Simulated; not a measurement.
# What PBE and r²SCAN cost for BaSe2

The system is a crystal of composition BaSe2. A relaxation of cell and atoms at the r²SCAN level (6 atoms, 6×6×4 k mesh) needed 2.6 min, on 1 thread of an Arm Neoverse V2. Every run below took under five minutes.

Starting cell: 6 atoms, space group C2/c, edges of 5.501, 5.501 and 9.433 Å, angles of 114.5°, 114.5° and 53.9°, 34.04 Å³ per atom. Relaxations of cell and atoms, run with an electronic-structure code. Settings: a 6×6×4 k mesh; no spin polarisation. Each one ran with 1 thread of an Arm Neoverse V2.
- PBE-D3(BJ) (plane waves to 420 eV with PAW): 1.7 min; relaxed volume 32.41 Å³/atom, gap 0.66 eV
- r²SCAN (plane waves to 500 eV with PAW): 2.6 min; relaxed volume 33.71 Å³/atom, gap 1.07 eV

No cost ratio is given, since the runs differ in settings.

The r²SCAN run was launched with `dft run input.yaml --threads 1 --pin off --max-ram 2560MiB --backend cpu --events-out ev --progress --plain --runs-dir out`.

Times are wall-clock times, each measured once on a shared host, where other jobs can slow it. The times of the program are those of a development build of December 2026. Gaps are read on the k mesh, which can miss the band edges. The results hold for the settings shown, and need not be converged.
